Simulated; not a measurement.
# How long does r²SCAN take for WAl5?

The system is a periodic cell of composition WAl5. A run at the r²SCAN level (6 atoms, 12×12×12 k mesh) took 31 s, on 1 thread of an Intel Xeon 6975P-C (Granite Rapids). Every run below took under a minute.

Starting cell: 6 atoms, edges of 5.132, 5.132 and 5.618 Å, angles of 116.7°, 116.7° and 60.1°, 18.27 Å³ per atom. Relaxation of cell and atoms, run with an electronic-structure code. Settings: plane waves to 420 eV with PAW; a 4×4×4 k mesh; no spin polarisation. PBE took 13 s on 1 thread of an Intel Xeon 6975P-C (Granite Rapids). Result: relaxed volume 15.50 Å³/atom, no gap.

Another cell: 6 atoms, space group R32, edges of 5.242 Å, angles of 56.2°, 15.49 Å³ per atom. Single point with forces and stress, computed with an electronic-structure code. Settings: plane waves to 500 eV with PAW; a 12×12×12 k mesh; no spin polarisation. r²SCAN took 31 s on 1 thread of an Intel Xeon 6975P-C (Granite Rapids). Result: no gap, pressure −3.1 GPa, largest force 0.006 eV/Å.

The r²SCAN run was launched with `dft run input.yaml --threads 1 --pin off --max-ram 2560MiB --backend cpu --events-out ev --progress --plain --runs-dir out`.

Each time is the wall time of a single run on a host shared with other jobs, which makes it rough. The program was a development build of December 2026, and later builds may differ in speed. Results belong to these settings; their convergence is not shown here.
